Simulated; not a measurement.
# What HF and r²SCAN cost for CClOSi

CClOSi (SMILES O=[Si]=[C]Cl) has 4 atoms, and is taken here as neutral and with spin multiplicity 2. A run at the r²SCAN-D4/def2-SVP level (64 basis functions) took 6.3 s, on 1 thread of an AMD EPYC (Zen 3). Every run below took under ten seconds.

Neighbour distances: C–Cl 1.70 Å, Si–O 1.50 Å, Si–C 1.77 Å. Single points, computed with an electronic-structure code. Settings: unrestricted. Each run used 1 thread of an AMD EPYC (Zen 3).
- r²SCAN-D4 (def2-SVP, 64 functions; no search from other starts): 6.3 s; energy −862.44450 hartree
- HF (STO-3G, 28 functions): 3.3 s; energy −851.22692 hartree

No cost ratio is given, since the runs differ in settings. ⟨S²⟩ of the unrestricted determinant reaches 1.84, against 0.75 for a pure spin state.

The r²SCAN-D4/def2-SVP run was launched with `dft run input.yaml --threads 1 --pin off --max-ram 2610MiB --events-out events.jsonl --progress --plain --runs-dir runs`.

Each time is the wall time of a single run on a shared host, where other jobs can slow it. The times of the program are those of a development build of December 2026. Unless noted, its times include a search for a lower state from other starts. The results hold for the settings shown, and need not be converged.
